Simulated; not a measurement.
# Pb3O2 at 3 levels of theory: results, times and hardware

Pb3O2 has 5 atoms, and is taken here with a charge of −1 and with spin multiplicity 2. A run at the PBE0-D4/def2-TZVPD level (248 basis functions) took 29 s, on 4 threads of an Arm Neoverse V1.

Neighbour distances: Pb–Pb 3.00 to 3.53 Å, Pb–O 2.25 to 2.47 Å. Single points, computed with an electronic-structure code. Settings: def2-TZVPD (248 functions); unrestricted; no search from other starts; core potential. Hardware for each run: 4 threads of an Arm Neoverse V1.

| Method | Energy (hartree) | Wall time | Notes |
| --- | --- | --- | --- |
| PBE-D4 | −729.25134 | 41 s | started from an earlier run |
| r²SCAN-D4 | −729.49184 | 43 s | started from an earlier run |
| PBE0-D4 | −729.11969 | 29 s |  |

No ratio to PBE-D4 is drawn for r²SCAN-D4 or PBE0-D4, because of different settings or a start from an earlier run. The highest filled level lies above zero in at least one run, where the extra charge is then held only by the finite basis.

The PBE0-D4 run was launched with `dft run in.yaml --threads 4 --pin off --events-out ev --progress --plain --max-ram 4787MiB`.

Each time is the wall time of a single run on a host shared with other jobs, which makes it rough. The program was a development build of December 2026, and later builds may differ in speed. Results belong to these settings; their convergence is not shown here.
